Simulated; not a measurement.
# Timings for SiBi2Te5: PBE and r²SCAN

The system is a crystal of composition SiBi2Te5. A run at the r²SCAN level (8 atoms, 12×12×2 k mesh) needed 49 s, on 1 thread of an Intel Xeon Platinum 8375C (Ice Lake). Every run below took under a minute.

Cell: 8 atoms, space group P-3m1, edges of 4.187, 4.187 and 17.268 Å, angles of 90°, 90° and 120°, 32.77 Å³ per atom. Single points with forces and stress, run with an electronic-structure code. Settings: no spin polarisation. Hardware for each run: 1 thread of an Intel Xeon Platinum 8375C (Ice Lake).

| Method | Basis | k mesh | Gap (eV) | Pressure (GPa) | Largest force (eV/Å) | Wall time |
| --- | --- | --- | --- | --- | --- | --- |
| PBE | PAW, 420 eV | 6×6×2 | none | 0.0 | 0.052 | 11 s |
| r²SCAN | PAW, 500 eV | 12×12×2 | none | −0.7 | 0.247 | 49 s |

No ratio is drawn from the two times, since the runs differ in settings.

The r²SCAN run was launched with `dft run input.yaml --threads 1 --pin off --max-ram 2560MiB --backend cpu --events-out ev --progress --plain --runs-dir out`.

Each time is the wall time of a single run on a host shared with other jobs, which makes it rough. The times of the program are those of a development build of December 2026. The results hold for the settings shown, and need not be converged.
